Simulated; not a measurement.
How long does CCSD(T) take for CH5InSi?

CH5InSi has 8 atoms, and is taken here with a charge of +1 and with spin multiplicity 2. A run at the CCSD(T)/def2-SVP level (83 basis functions) took 20 s, on 1 thread of an Intel Xeon at 2.7 GHz.

Neighbour distances: In–Si 2.95 Å, Si–C 1.86 Å, Si–H 1.49 Å, C–H 1.10 Å. Single points, run with an electronic-structure code. Settings: unrestricted; core potential. Hardware for each run: 1 thread of an Intel Xeon at 2.7 GHz.

Method   Basis                       Energy (hartree)  Correlation energy (hartree)  Wall time  Notes
PBE0     def2-TZVPD (181 functions)  −520.34594        –                             14 s       also forces
MP2      def2-TZVPP (193 functions)  −519.27874        −0.53948                      17 s       10 frozen orbitals
CCSD(T)  def2-SVP (83 functions)     −518.93280        −0.34596                      20 s       10 frozen orbitals

No ratio to PBE0/def2-TZVPD is drawn for MP2/def2-TZVPP or CCSD(T)/def2-SVP, since the runs differ in settings.

Another geometry was used too. Neighbour distances: In–Si 3.11 Å, Si–C 1.91 Å, Si–H 1.47 Å, C–H 1.09 Å. Single point, computed with an electronic-structure code. Settings: def2-SVP (83 functions); unrestricted; no search from other starts; core potential. r²SCAN-D4 took 3.9 s on 1 thread of an Intel Xeon at 2.7 GHz. Result: energy −520.37500 hartree.

The CCSD(T)/def2-SVP run was launched with:
    dft run input.yaml --threads 1 --pin off --max-ram 2610MiB --events-out events.jsonl --progress --plain --runs-dir runs

Times are wall-clock times, each measured once on a host shared with other jobs, which makes it rough. The times of the program are those of a development build of December 2026. Unless noted, its times include a search for a lower state from other starts. Results belong to these settings; their convergence is not shown here.
